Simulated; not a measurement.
# How long does PBE0 take for SiH2Se?

SiH2Se has 4 atoms, and is taken here as neutral and with spin multiplicity 3, which need not be its ground state. A geometry optimisation at the PBE0/def2-TZVP level (97 basis functions) finished in 22 s, on 1 thread of an Arm Neoverse V1.

Neighbour distances at the start: Si–Se 2.32 Å, Se–H 1.44 Å, Si–H 1.47 Å. Geometry optimisation, run with an electronic-structure code. Settings: def2-TZVP (97 functions); unrestricted. PBE0 took 22 s on 1 thread of an Arm Neoverse V1. Result: energy −2691.77107 hartree, dipole 0.64 D.

Another geometry was used too. Neighbour distances: Si–Se 2.29 Å, Se–H 1.44 Å, Si–H 1.49 Å. Single point, computed with an electronic-structure code. Settings: def2-SVP (60 functions); unrestricted; no search from other starts. r²SCAN-D4 took 2.0 s on 1 thread of an Intel Xeon Platinum 8259CL (Cascade Lake). Result: energy −2691.74547 hartree.

The PBE0/def2-TZVP run was launched with `dft run in.yaml --threads 1 --pin off --events-out ev --progress --plain --max-ram 2176MiB`.

Times are wall-clock times, each measured once on a host shared with other jobs, which makes it rough. The program was a development build of December 2026, and later builds may differ in speed. Unless noted, its times include a search for a lower state from other starts. Results belong to these settings; their convergence is not shown here.
